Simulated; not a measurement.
# C2H4AlCl: results and run times by method

C2H4AlCl (SMILES [AlH2][CH]=CCl) has 8 atoms, and is taken here as neutral and with spin multiplicity 3, which need not be its ground state. A run at the r²SCAN0-D3(BJ)/def2-TZVPD level (199 basis functions) needed 7.5 s, on 2 threads of an Arm Neoverse V2.

Neighbour distances include: C–Cl 1.73 Å, Al–C 1.94 Å, C–C 1.33 Å, Al–H 1.58 to 1.59 Å. Single point, run with an electronic-structure code. Settings: 6-31G (52 functions); unrestricted. ωB97M-V took 7.5 s on 2 threads of an Arm Neoverse V2. Result: energy −780.88661 hartree.

Another geometry was used too. Neighbour distances include: C–Cl 1.42 Å, Al–C 1.96 Å, C–C 1.59 Å, Al–H 1.47 to 1.60 Å. No bond of normal length joins C2H3AlCl and H, which come within 1.43 Å. The geometry need not be a minimum. Single point with forces, computed with an electronic-structure code. Settings: def2-TZVPD (199 functions); unrestricted. r²SCAN0-D3(BJ) took 7.5 s on 2 threads of an Arm Neoverse V2. Result: energy −780.90481 hartree, dipole 1.23 D.

The r²SCAN0-D3(BJ)/def2-TZVPD run was launched with `dft run in.yaml --threads 2 --pin off --events-out ev --progress --plain --max-ram 4352MiB`.

Each time is the wall time of a single run on a shared host, where other jobs can slow it. The times of the program are those of a development build of December 2026. Unless noted, its times include a search for a lower state from other starts. Results belong to these settings; their convergence is not shown here.
